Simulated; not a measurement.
# BSi2H2ClF2: results and run times by method

BSi2H2ClF2 has 8 atoms, and is taken here as neutral and with spin multiplicity 1. A run at the CCSD(T)/def2-SVP level (106 basis functions) needed 6.3 s, on 2 threads of an Intel Xeon 6975P-C (Granite Rapids). Every run below took under ten seconds.

Neighbour distances include: Si–Cl 2.08 Å, Si–Si 2.26 Å, Si–F 1.63 Å, B–Si 1.93 to 2.06 Å. Single points, computed with an electronic-structure code. Each one ran with 2 threads of an Intel Xeon 6975P-C (Granite Rapids).

| Method | Basis | Energy (hartree) | Correlation energy (hartree) | Wall time | Notes |
| --- | --- | --- | --- | --- | --- |
| MP2 | def2-TZVPP (247 functions) | −1263.31648 | −1.02571 | 5.1 s | 18 frozen orbitals |
| CCSD(T) | def2-SVP (106 functions) | −1262.48014 | −0.84354 | 6.3 s | 18 frozen orbitals |

No cost ratio is given, since the runs differ in settings.

The CCSD(T)/def2-SVP run was launched with `dft run input.yaml --threads 2 --pin off --max-ram 4350MiB --events-out events.jsonl --progress --plain --runs-dir runs`.

Times are wall-clock times, each measured once on a host shared with other jobs, which makes it rough. The times of the program are those of a development build of December 2026. Unless noted, its times include a search for a lower state from other starts. Results belong to these settings; their convergence is not shown here.
